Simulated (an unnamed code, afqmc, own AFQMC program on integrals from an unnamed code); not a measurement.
# How long does CCSDT(Q) take for CH4Ge?

CH4Ge has 6 atoms, and is taken here as neutral and with spin multiplicity 1. A run at the CCSDT(Q)/cc-pVTZ level (129 basis functions) needed 30 s in the unnamed code, on one NVIDIA H100 GPU and 2 threads of an AMD EPYC 7R13 (Zen 3).

Neighbour distances: Ge–C 1.90 Å, Ge–H 1.54 Å, C–H 1.08 Å. Single points, run with the unnamed code.

| Method | Basis | Energy (hartree) | Correlation energy (hartree) | Wall time | Hardware | Notes |
| --- | --- | --- | --- | --- | --- | --- |
| LDA | cc-pVDZ (61 functions) | −2113.72665 | – | 5.5 s | 1 thread, Intel Xeon Platinum 8259CL (Cascade Lake) | unrestricted |
| PBE | cc-pVDZ (61 functions) | −2116.93000 | – | 11 s | 1 thread, Intel Xeon Platinum 8259CL (Cascade Lake) | unrestricted |
| r²SCAN | cc-pVDZ (61 functions) | −2117.28159 | – | 25 s | 1 thread, Intel Xeon Platinum 8259CL (Cascade Lake) | unrestricted |
| HF | cc-pVDZ (61 functions) | −2115.39883 | – | 3.6 s | 1 thread, Intel Xeon Platinum 8259CL (Cascade Lake) | unrestricted |
| B3LYP | cc-pVDZ (61 functions) | −2117.36313 | – | 11 s | 1 thread, Intel Xeon Platinum 8259CL (Cascade Lake) | unrestricted |
| PBE0 | cc-pVDZ (61 functions) | −2116.99933 | – | 7.5 s | 1 thread, Intel Xeon Platinum 8259CL (Cascade Lake) | unrestricted |
| ωB97M-V | cc-pVDZ (61 functions) | −2117.15380 | – | 24 s | 1 thread, Intel Xeon Platinum 8259CL (Cascade Lake) | unrestricted |
| B2PLYP | cc-pVDZ (61 functions) | −2116.83993 | – | 11 s | 1 thread, Intel Xeon Platinum 8259CL (Cascade Lake) | 15 frozen orbitals; unrestricted |
| MP2 | cc-pVDZ (61 functions) | −2115.58731 | −0.18847 | 5.5 s | 1 thread, Intel Xeon Platinum 8259CL (Cascade Lake) | 15 frozen orbitals; unrestricted |
| RPA@PBE | cc-pVDZ (61 functions) | −2115.76013 | −0.39309 | 15 s | 1 thread, Intel Xeon Platinum 8259CL (Cascade Lake) | 15 frozen orbitals; unrestricted |
| SC-NEVPT2(8,8) | cc-pVDZ (61 functions) | −2115.56173 | – | 37 s | 1 thread, Intel Xeon Platinum 8259CL (Cascade Lake) | frozen core |
| CCSD(T) | cc-pVDZ (61 functions) | −2115.64758 | −0.24875 | 13 s | 1 thread, Intel Xeon Platinum 8259CL (Cascade Lake) | 15 frozen orbitals; unrestricted; no search from other starts; also forces |
| CCSDT(Q) | cc-pVDZ (61 functions) | −2115.61303 | −0.26052 | 23 s | 1 thread, Intel Xeon Platinum 8259CL (Cascade Lake) | 15 frozen orbitals |
| CCSDT(Q) | cc-pVTZ (129 functions) | −2115.75069 | −0.31240 | 30 s | 1 × NVIDIA H100 + 2 threads, AMD EPYC 7R13 (Zen 3) | 15 frozen orbitals |

With matching settings and hardware, CCSDT(Q)/cc-pVDZ took about 0.63 times as long as SC-NEVPT2(8,8)/cc-pVDZ. A ratio under one can come from fewer iterations or a quieter host. No ratio to SC-NEVPT2(8,8)/cc-pVDZ is drawn for CCSD(T)/cc-pVDZ or CCSDT(Q)/cc-pVTZ, since the runs differ in hardware or settings. ⟨S²⟩ of the unrestricted determinant reaches 0.99, against 0.00 for a pure spin state.

Another geometry was used too. Neighbour distances: Ge–C 1.96 Å, Ge–H 1.54 Å, C–H 1.11 Å. The geometry need not be a minimum. Single point, computed with afqmc (an in-house AFQMC program). Settings: 6-31G (44 functions); 12 correlated electrons; integrals made beforehand. AFQMC/CISD (phaseless, with the CISD trial state; statistical error 0.33 millihartree) result: energy −2115.18543 hartree.

The CCSDT(Q)/cc-pVTZ run was launched with `dft run in.yaml --threads 2 --pin off --events-out ev --progress --plain --max-ram 24576MiB --backend cuda --devices 0, --max-vram 18GiB`.

Times are wall-clock times, each measured once on a shared host, where other jobs can slow it. Other jobs may have used the GPU too. The unnamed code was a development build of December 2026, and later builds may differ in speed. Unless noted, its times include a search for a lower state from other starts. Results belong to these settings; their convergence is not shown here.
